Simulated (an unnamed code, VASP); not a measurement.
# How long does G₀W₀@HSE06 take for F?

The system is a periodic cell of composition F. A run at the G₀W₀@HSE06 level (4 atoms, 6×6×2 k mesh) needed 4.7 min in the unnamed code, on 2 threads of an Arm Neoverse V1.

Cell: 4 atoms, edges of 2.952, 2.952 and 6.483 Å, angles of 90.2°, 90.2° and 67°, 13.01 Å³ per atom. Single points, run with the unnamed code. Settings: no spin polarisation.

| Method | Basis | k mesh | Gap (eV) | Pressure (GPa) | Largest force (eV/Å) | Wall time | Hardware | Notes |
| --- | --- | --- | --- | --- | --- | --- | --- | --- |
| PBE | PAW, 420 eV | 10×10×4 | 2.99 | 4.6 | 0.596 | 2.6 s | 2 threads, Intel Xeon Platinum 8223CL (Skylake/Cascade Lake) | also forces, stress and bands on a path |
| r²SCAN | PAW, 500 eV | 10×10×4 | 3.84 | 0.7 | 0.034 | 5.5 s | 2 threads, Intel Xeon Platinum 8223CL (Skylake/Cascade Lake) | also forces, stress and bands on a path |
| HSE06 | PAW, 420 eV | 6×6×4 | 6.20 | 0.1 | 1.011 | 29 s | 4 threads, Intel Xeon 6975P-C (Granite Rapids) | also forces, stress, bands on a path and fields on a grid |
| G₀W₀@HSE06 | PAW, 420 eV | 6×6×2 | 11.11 | – | – | 4.7 min | 2 threads, Arm Neoverse V1 | 195 empty bands; screening to 140 eV; contour deformation |
| G₀W₀@r²SCAN | PAW, 500 eV | 6×6×2 | 10.16 | – | – | 4.6 min | 2 threads, Arm Neoverse V1 | 195 empty bands; screening to 140 eV; plasmon pole |

No ratio to PBE is drawn for the higher levels, since the runs differ in hardware or settings. The 11.11 eV of G₀W₀@HSE06 is a quasiparticle gap; its starting point has 6.20 eV.

Another cell: 4 atoms, edges of 3.111, 3.111 and 6.708 Å, angles of 90.3°, 90.3° and 67.1°, 14.95 Å³ per atom. Single point with fields on a grid, computed with the unnamed code. Settings: plane waves to 1320 eV with norm-conserving potentials; a 4×4×2 k mesh; no spin polarisation. RPA@PBE (response to 284 eV, extrapolated) took 11 min on one NVIDIA H100 GPU and 2 threads of an AMD EPYC 7R13 (Zen 3). Result: correlation energy −12.004 eV/atom.

Starting cell: 4 atoms, space group C2/c, edges of 3.202, 3.202 and 7.280 Å, angles of 100.4°, 100.4° and 61.6°, 16.05 Å³ per atom. Relaxations of cell and atoms, run with VASP 6.6.1. Settings: an 8×8×4 k mesh; no spin polarisation. Hardware for each run: 1 MPI rank on an AMD EPYC (Zen 5).

| Method | Basis | Relaxed volume (Å³/atom) | Gap (eV) |
| --- | --- | --- | --- |
| PBEsol-D3(BJ) | PAW (F), 600 eV | 15.66 | 2.64 |
| r²SCAN | PAW (F), 660 eV | 13.56 | 3.33 |

The G₀W₀@HSE06 run was launched with `dft run input.yaml --threads 2 --pin off --max-ram 3686MiB --backend cpu --events-out ev --progress --plain --runs-dir out`.

Each time is the wall time of a single run on a shared host, where other jobs can slow it. Other jobs may have used the GPU too. The unnamed code was a development build of December 2026, and later builds may differ in speed. Gaps are read on the k mesh, which can miss the band edges. The results hold for the settings shown, and need not be converged.
